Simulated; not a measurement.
# How long does HSE06 take for Ga64O94?

The system is a supercell of composition Ga64O94 with a charge of +1 per cell. A run at the HSE06 level (158 atoms, 1×1×1 k mesh) took 2.1 min, on one NVIDIA H100 GPU and 4 threads of an AMD EPYC 7R13 (Zen 3), building on an earlier run. Every run below took under five minutes.

Cell: 158 atoms, edges of 12.456, 12.333 and 11.754 Å, angles of 90°, 103.7° and 90°, 11.10 Å³ per atom. Single points with forces, computed with an electronic-structure code. Settings: a 1×1×1 k mesh; spin-polarised; total moment held. Each one ran with one NVIDIA H100 GPU and 4 threads of an AMD EPYC 7R13 (Zen 3).

| Method | Basis | Gap (eV) | Largest force (eV/Å) | Net moment (μB) | Wall time | Notes |
| --- | --- | --- | --- | --- | --- | --- |
| PBE | PAW (an earlier set), 420 eV | 0.60 | 0.029 | 1.00 | 6.5 s | started from an earlier run |
| r²SCAN | PAW (an earlier set), 500 eV | 1.02 | 0.369 | 1.00 | 12 s |  |
| HSE06 | PAW (an earlier set), 420 eV | 1.55 | 0.543 | 1.00 | 2.1 min | started from an earlier run; also populations, field gradients and analysis of states |

No ratio to PBE is drawn for r²SCAN or HSE06, since the runs differ in settings. The gap is 0.95 eV wider with HSE06 than with PBE.

Times are wall-clock times, each measured once on a host shared with other jobs, which makes it rough. Other jobs may have used the GPU too. The times of the program are those of a development build of December 2026. With spin, its times can include a search for a lower state. Gaps lie between the cell's highest filled and lowest empty level on the k mesh. Results belong to these settings; their convergence is not shown here.
